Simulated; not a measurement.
# TiS3: results and run times by method

TiS3 has 4 atoms, and is taken here as neutral and with spin multiplicity 1. A run at the PBE0-D4/def2-TZVPD level (186 basis functions) took 3.9 s, on 4 threads of an AMD EPYC 7R43 (Zen 3), building on an earlier run.

Neighbour distances: Ti–S 2.17 Å. Single points, computed with an electronic-structure code. Settings: def2-TZVPD (186 functions); no search from other starts; started from an earlier run. Each run used 4 threads of an AMD EPYC 7R43 (Zen 3).

| Method | Energy (hartree) | HOMO–LUMO gap (eV) | Wall time |
| --- | --- | --- | --- |
| PBE-D4 | −2043.41715 | 0.46 | 2.2 s |
| r²SCAN-D4 | −2044.01262 | 0.55 | 4.6 s |
| PBE0-D4 | −2043.47951 | 2.00 | 3.9 s |

No ratio to PBE-D4 is drawn for r²SCAN-D4 or PBE0-D4, because of a start from an earlier run.

The PBE0-D4 run was launched with `dft run in.yaml --threads 4 --pin off --events-out ev --progress --plain --max-ram 3916MiB`.

Times are wall-clock times, each measured once on a host shared with other jobs, which makes it rough. The program was a development build of December 2026, and later builds may differ in speed. Results belong to these settings; their convergence is not shown here.
